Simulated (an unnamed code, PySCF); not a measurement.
# C4H5FOS: results and run times by method

C4H5FOS (SMILES O=S1CCC=C1F) has 12 atoms, and is taken here as neutral and with spin multiplicity 1.

Neighbour distances include: S–O 1.46 Å, C–S 1.84 to 1.86 Å, C–F 1.33 Å, C–C 1.32 to 1.53 Å. Single points, run with the unnamed code. Hardware for each run: 2 threads of an Intel Xeon at 2.7 GHz.
- r²SCAN-D4 (def2-SVP, 127 functions; no search from other starts): 2.4 s; energy −728.03240 hartree
- HF (STO-3G, 44 functions): 0.49 s; energy −717.38970 hartree

No cost ratio is given, since the runs differ in settings.

Another geometry was used too. Neighbour distances include: S–O 1.50 Å, C–S 1.85 to 1.89 Å, C–F 1.30 Å, C–C 1.31 to 1.56 Å. The geometry need not be a minimum. NMR calculation, computed with PySCF 2.14.0 (with in-house routines). Settings: pcSseg-1 (151 functions); density fitting; PBE0. Result: mean C shielding 88.0 ppm, mean H shielding 27.51 ppm, HOMO–LUMO gap 6.23 eV.

The r²SCAN-D4/def2-SVP run was launched with `dft run input.yaml --threads 2 --pin off --max-ram 4350MiB --events-out events.jsonl --progress --plain --runs-dir runs`.

Times are wall-clock times, each measured once on a host shared with other jobs, which makes it rough. The times of the unnamed code are those of a development build of December 2026. Unless noted, its times include a search for a lower state from other starts. The results hold for the settings shown, and need not be converged.
